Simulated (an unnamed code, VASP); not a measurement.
# The cost of calculations on AuHgCl3

The system is a crystal of composition AuHgCl3. A relaxation of cell and atoms at the r²SCAN+rVV10 level (10 atoms, 6×6×6 k mesh) took 2.5 min in the unnamed code, on 2 threads of an AMD EPYC 7R13 (Zen 3).

Starting cell: 10 atoms, space group P6_3/mmc, edges of 6.789, 6.789 and 5.936 Å, angles of 90°, 90° and 120°, 23.69 Å³ per atom. Relaxation of cell and atoms, computed with the unnamed code. Further output: fields on a grid. Settings: plane waves to 500 eV with PAW; a 6×6×6 k mesh; no spin polarisation. r²SCAN+rVV10 took 2.5 min on 2 threads of an AMD EPYC 7R13 (Zen 3). Result: relaxed volume 23.84 Å³/atom, no gap.

The cell is the same as at the start above. Single point with forces and stress, run with VASP 6.6.1. Settings: plane waves to 500 eV with PAW (Au, Cl, Hg); a 6×6×6 k mesh; no spin polarisation; PBEsol, with 1 MPI rank on an Intel Xeon Platinum 8275CL (Skylake/Cascade Lake). Result: no gap, pressure −0.1 GPa, largest force 0.018 eV/Å.

The r²SCAN+rVV10 run was launched with `dft run input.yaml --threads 2 --pin off --max-ram 29491MiB --backend cpu --events-out ev --progress --plain --runs-dir out`.

Each time is the wall time of a single run on a shared host, where other jobs can slow it. The unnamed code was a development build of December 2026, and later builds may differ in speed. The results hold for the settings shown, and need not be converged.
